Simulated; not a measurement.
# Zn5Se3S2: results and run times by method

The system is a crystal of composition Zn5Se3S2. A run at the r²SCAN level (10 atoms, 10×10×10 k mesh) finished in 3.8 min, on 4 threads of an Intel Xeon 6975P-C (Granite Rapids).

Cell: 10 atoms, space group I-4m2, edges of 14.315 Å, angles of 164.1°, 164.1° and 22.6°, 22.13 Å³ per atom. Single points with forces and stress, run with an electronic-structure code. Settings: no spin polarisation. Hardware for each run: 4 threads of an Intel Xeon 6975P-C (Granite Rapids).
- LDA (plane waves to 420 eV with PAW; 10×10×10 mesh; also bands on a path, DOS, Bader charges, populations and fields on a grid): 2.5 min; gap 1.16 eV, pressure −5.4 GPa, largest force 0.020 eV/Å
- PBE (plane waves to 420 eV with PAW; 6×6×6 mesh): 8.0 s; gap 1.41 eV, pressure 0.0 GPa, largest force 0.003 eV/Å
- r²SCAN (plane waves to 500 eV with PAW; 10×10×10 mesh; also bands on a path, DOS, Bader charges, populations and fields on a grid): 3.8 min; gap 1.96 eV, pressure −2.1 GPa, largest force 0.017 eV/Å

No ratio to PBE is drawn for r²SCAN, since the runs differ in settings.

The r²SCAN run was launched with `dft run input.yaml --threads 4 --pin off --max-ram 8192MiB --backend cpu --events-out ev --progress --plain --runs-dir out`.

Each time is the wall time of a single run on a shared host, where other jobs can slow it. The times of the program are those of a development build of December 2026. Gaps are read on the k mesh, which can miss the band edges. Results belong to these settings; their convergence is not shown here.
